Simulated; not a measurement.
# What PBE and r²SCAN cost for Ba3Cr2O8

The system is a crystal of composition Ba3Cr2O8. A run at the r²SCAN level (13 atoms, 6×6×6 k mesh) took 9.9 min, on 4 threads of an Intel Xeon 6975P-C (Granite Rapids).

Cell: 13 atoms, space group R-3m, edges of 7.907 Å, angles of 43.1°, 16.07 Å³ per atom. Single points with forces, stress, bands on a path, DOS, populations and fields on a grid, run with an electronic-structure code. Settings: a 6×6×6 k mesh; spin-polarised. Each one ran with 4 threads of an Intel Xeon 6975P-C (Granite Rapids).

| Method | Basis | Gap (eV) | Pressure (GPa) | Largest force (eV/Å) | Net moment (μB) | Wall time | Notes |
| --- | --- | --- | --- | --- | --- | --- | --- |
| LDA | PAW, 420 eV | none | −8.2 | 0.610 | 2.00 | 54 s |  |
| PBE | PAW, 420 eV | none | 0.0 | 0.005 | 2.00 | 48 s | started from an earlier run |
| r²SCAN | PAW, 500 eV | 0.23 | −2.8 | 0.445 | 2.00 | 9.9 min |  |

No ratio to PBE is drawn for r²SCAN, since the runs differ in settings.

The r²SCAN run was launched with `dft run input.yaml --threads 4 --pin off --max-ram 10240MiB --backend cpu --events-out ev --progress --plain --runs-dir out`.

Each time is the wall time of a single run on a shared host, where other jobs can slow it. The times of the program are those of a development build of December 2026. With spin, its times can include a search for a lower state. Gaps are read on the k mesh, which can miss the band edges. Some runs may not have reached the lowest state. The results hold for the settings shown, and need not be converged.
